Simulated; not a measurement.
# What PBE and HSE06 cost for CuI

The system is a crystal of composition CuI. A run at the HSE06 level (8 atoms, 4×2×4 k mesh) finished in 5.0 min, on 4 threads of an Arm Neoverse V2.

Cell: 8 atoms, space group F-43m, edges of 4.260, 8.519 and 7.377 Å, angles of 90°, 125.3° and 90°, 27.32 Å³ per atom. Single points with forces, stress and bands on a path, run with an electronic-structure code. Settings: no spin polarisation. Each run used 4 threads of an Arm Neoverse V2.
- PBE (plane waves to 420 eV with PAW; 8×4×8 mesh): 79 s; gap 1.17 eV, pressure 1.1 GPa
- r²SCAN (plane waves to 500 eV with PAW; 8×4×8 mesh): 2.0 min; gap 1.67 eV, pressure 0.0 GPa
- HSE06 (plane waves to 420 eV with PAW; 4×2×4 mesh): 5.0 min; gap 2.67 eV, pressure 1.5 GPa
- PBE0 (plane waves to 420 eV with PAW; 4×2×4 mesh): 5.1 min; gap 3.33 eV, pressure 1.4 GPa

No ratio to PBE is drawn for r²SCAN, HSE06 or PBE0, since the runs differ in settings.

Starting cell: 8 atoms, space group F-43m, edges of 4.300, 8.598 and 7.445 Å, angles of 90°, 125.3° and 90°, 28.09 Å³ per atom. Relaxation of cell and atoms, computed with an electronic-structure code. Further output: fields on a grid. Settings: plane waves to 500 eV with PAW; a 6×4×6 k mesh; no spin polarisation. r²SCAN took 3.8 min on 4 threads of an Arm Neoverse V2. Result: relaxed volume 27.32 Å³/atom, gap 1.67 eV.

The HSE06 run was launched with `dft run input.yaml --threads 4 --pin off --max-ram 5529MiB --backend cpu --events-out ev --progress --plain --runs-dir out`.

Times are wall-clock times, each measured once on a host shared with other jobs, which makes it rough. The program was a development build of December 2026, and later builds may differ in speed. Gaps are read on the k mesh, which can miss the band edges. Results belong to these settings; their convergence is not shown here.
